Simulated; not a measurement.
# The cost of calculations on InSiH5O2

InSiH5O2 has 9 atoms, and is taken here as neutral and with spin multiplicity 1. A run at the CCSD(T)/def2-SVP level (97 basis functions) needed 24 s, on 1 thread of an Intel Xeon at 2.5 GHz (Skylake/Cascade Lake). Every run below took under a minute.

Neighbour distances include: In–Si 2.95 Å, In–O 2.10 to 2.42 Å, Si–O 1.61 to 1.73 Å, In–H 1.72 Å. Single points, run with an electronic-structure code. Settings: core potential. Each run used 1 thread of an Intel Xeon at 2.5 GHz (Skylake/Cascade Lake).
- PBE0 (def2-TZVPD, 224 functions; also forces): 30 s; energy −632.96527 hartree, HOMO–LUMO gap 6.66 eV, dipole 2.65 D
- MP2 (def2-TZVPP, 224 functions; 11 frozen orbitals): 21 s; energy −631.86099 hartree, correlation energy −0.89839 hartree
- CCSD(T) (def2-SVP, 97 functions; 11 frozen orbitals): 24 s; energy −631.26759 hartree, correlation energy −0.61691 hartree

No ratio to PBE0/def2-TZVPD is drawn for MP2/def2-TZVPP or CCSD(T)/def2-SVP, since the runs differ in settings.

Another geometry was used too. Neighbour distances include: In–Si 2.91 Å, In–O 2.09 to 2.39 Å, Si–O 1.58 to 1.71 Å, In–H 1.69 Å. Single point, run with an electronic-structure code. Settings: def2-SVP (97 functions); no search from other starts; core potential. r²SCAN-D4 took 5.4 s on 1 thread of an Intel Xeon at 2.5 GHz (Skylake/Cascade Lake). Result: energy −632.91161 hartree, HOMO–LUMO gap 5.41 eV.

The CCSD(T)/def2-SVP run was launched with `dft run input.yaml --threads 1 --pin off --max-ram 2610MiB --events-out events.jsonl --progress --plain --runs-dir runs`.

Times are wall-clock times, each measured once on a host shared with other jobs, which makes it rough. The times of the program are those of a development build of December 2026. Unless noted, its times include a search for a lower state from other starts. The results hold for the settings shown, and need not be converged.
